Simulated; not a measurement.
# The cost of calculations on Cr3P3

Cr3P3 has 6 atoms, and is taken here with a charge of −1 and with spin multiplicity 1. A run at the PBE0-D4/def2-TZVPD level (273 basis functions) took 88 s, on 4 threads of an Arm Neoverse V2. Every run below took under five minutes.

Neighbour distances: Cr–Cr 2.63 to 2.79 Å, Cr–P 2.26 to 2.65 Å, P–P 2.14 Å. Single points, computed with an electronic-structure code. Settings: def2-TZVPD (273 functions); no search from other starts. Each one ran with 4 threads of an Arm Neoverse V2.
- PBE-D4 (started from an earlier run): 31 s; energy −4156.40295 hartree
- r²SCAN-D4 (started from an earlier run): 2.2 min; energy −4157.29074 hartree, HOMO–LUMO gap 0.12 eV
- PBE0-D4: 88 s; energy −4156.33275 hartree, HOMO–LUMO gap 2.25 eV

No ratio to PBE-D4 is drawn for r²SCAN-D4 or PBE0-D4, because of different settings or a start from an earlier run. The highest filled level lies above zero in at least one run, where the extra charge is then held only by the finite basis.

The PBE0-D4 run was launched with `dft run in.yaml --threads 4 --pin off --events-out ev --progress --plain --max-ram 8704MiB`.

Times are wall-clock times, each measured once on a shared host, where other jobs can slow it. The program was a development build of December 2026, and later builds may differ in speed. Results belong to these settings; their convergence is not shown here.
